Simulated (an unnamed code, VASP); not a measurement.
# TiPdO3: PBEsol and r²SCAN

The system is a crystal of composition TiPdO3. A relaxation of cell and atoms at the r²SCAN+rVV10 level (10 atoms, 6×6×6 k mesh) needed 75 s in the unnamed code, on 4 threads of an Arm Neoverse V1.

Starting cell: 10 atoms, space group R3c, edges of 5.643 Å, angles of 54°, 10.91 Å³ per atom. Relaxation of cell and atoms, run with the unnamed code. Settings: plane waves to 500 eV with PAW; a 6×6×6 k mesh; no spin polarisation. r²SCAN+rVV10 took 75 s on 4 threads of an Arm Neoverse V1. Result: relaxed volume 10.99 Å³/atom, no gap.

The cell is the same as at the start above. Single point with forces, stress and fields on a grid, run with VASP 6.6.1. Settings: plane waves to 600 eV with PAW (O, Pd, Ti_sv); a 6×6×6 k mesh; no spin polarisation; PBEsol with 1 MPI rank on an Intel Xeon. Result: no gap, pressure 0.2 GPa, largest force 0.061 eV/Å.

The r²SCAN+rVV10 run was launched with `dft run input.yaml --threads 4 --pin off --max-ram 4608MiB --backend cpu --events-out ev --progress --plain --runs-dir out`.

Times are wall-clock times, each measured once on a shared host, where other jobs can slow it. The unnamed code was a development build of December 2026, and later builds may differ in speed. Results belong to these settings; their convergence is not shown here.
